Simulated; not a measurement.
# C3H7Ge at 2 levels of theory: results, times and hardware

C3H7Ge (SMILES C[CH+][CH2][GeH]) has 11 atoms, and is taken here with a charge of +1 and with spin multiplicity 1. A run at the r²SCAN-D4/def2-SVP level (109 basis functions) finished in 2.1 s, on 2 threads of an Arm Neoverse V1. Every run below took under ten seconds.

Neighbour distances: Ge–C 2.35 Å, C–C 1.37 to 1.47 Å, Ge–H 1.62 Å, C–H 1.09 to 1.10 Å. Single points, run with an electronic-structure code. Each one ran with 2 threads of an Arm Neoverse V1.
- r²SCAN-D4 (def2-SVP, 109 functions; no search from other starts): 2.1 s; energy −2194.77300 hartree
- HF (STO-3G, 40 functions): 0.20 s; energy −2167.77008 hartree

No cost ratio is given, since the runs differ in settings.

The r²SCAN-D4/def2-SVP run was launched with `dft run input.yaml --threads 2 --pin off --max-ram 4350MiB --events-out events.jsonl --progress --plain --runs-dir runs`.

Each time is the wall time of a single run on a shared host, where other jobs can slow it. The times of the program are those of a development build of December 2026. Unless noted, its times include a search for a lower state from other starts. The results hold for the settings shown, and need not be converged.
